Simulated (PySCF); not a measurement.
# Timings for C4HClN2Se: mPW1PW91 and PBE0

C4HClN2Se (SMILES C#Cc1n[se]nc1Cl) has 9 atoms, and is taken here as neutral and with spin multiplicity 1. An NMR calculation at the PBE0/pcSseg-1 level (172 basis functions) needed 19 s in PySCF, on 1 thread of an Arm Neoverse V2. Every run below took under a minute.

Neighbour distances include: N–Se 1.76 to 1.77 Å, C–Cl 1.70 Å, C–N 1.30 to 1.31 Å, C–C 1.20 to 1.44 Å. NMR calculations with field gradients, computed with PySCF 2.14.0 (with in-house routines). Settings: pcSseg-1 (172 functions); density fitting. Hardware for each run: 1 thread of an Arm Neoverse V2.

| Method | Mean C shielding (ppm) | Mean H shielding (ppm) | HOMO–LUMO gap (eV) | Wall time |
| --- | --- | --- | --- | --- |
| PBE0 | 67.4 | 28.64 | 5.15 | 19 s |
| mPW1PW91 | 66.6 | 28.68 | 5.15 | 19 s |

No cost ratio is given, since the runs differ in settings.

Times are wall-clock times, each measured once on a shared host, where other jobs can slow it. The results hold for the settings shown, and need not be converged.
